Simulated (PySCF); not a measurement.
# Timings for C5H8N2OS: PBE, PBE0 and more

C5H8N2OS (SMILES COCCc1ncns1) has 17 atoms, and is taken here as neutral and with spin multiplicity 1. An NMR calculation at the PBE0/pcSseg-1 level (200 basis functions) took 31 s in PySCF, on 1 thread of an Arm Neoverse V2.

Neighbour distances include: N–S 1.64 Å, C–S 1.74 Å, C–O 1.40 to 1.41 Å, C–N 1.30 to 1.35 Å. NMR calculations, run with PySCF 2.14.0 (with in-house routines). Settings: density fitting. Each run used 1 thread of an Arm Neoverse V2.

| Method | Basis | Mean C shielding (ppm) | Mean H shielding (ppm) | HOMO–LUMO gap (eV) | Wall time | Notes |
| --- | --- | --- | --- | --- | --- | --- |
| PBE | pcSseg-1 (200 functions) | 77.4 | 27.38 | 4.54 | 40 s |  |
| PBE0 | pcSseg-1 (200 functions) | 81.1 | 27.52 | 6.64 | 31 s | also field gradients |
| mPW1PW91 | pcseg-1 (170 functions) | 89.6 | 27.69 | 6.64 | 22 s |  |

No ratio to PBE/pcSseg-1 is drawn for PBE0/pcSseg-1 or mPW1PW91/pcseg-1, since the runs differ in settings.

Times are wall-clock times, each measured once on a host shared with other jobs, which makes it rough. Results belong to these settings; their convergence is not shown here.
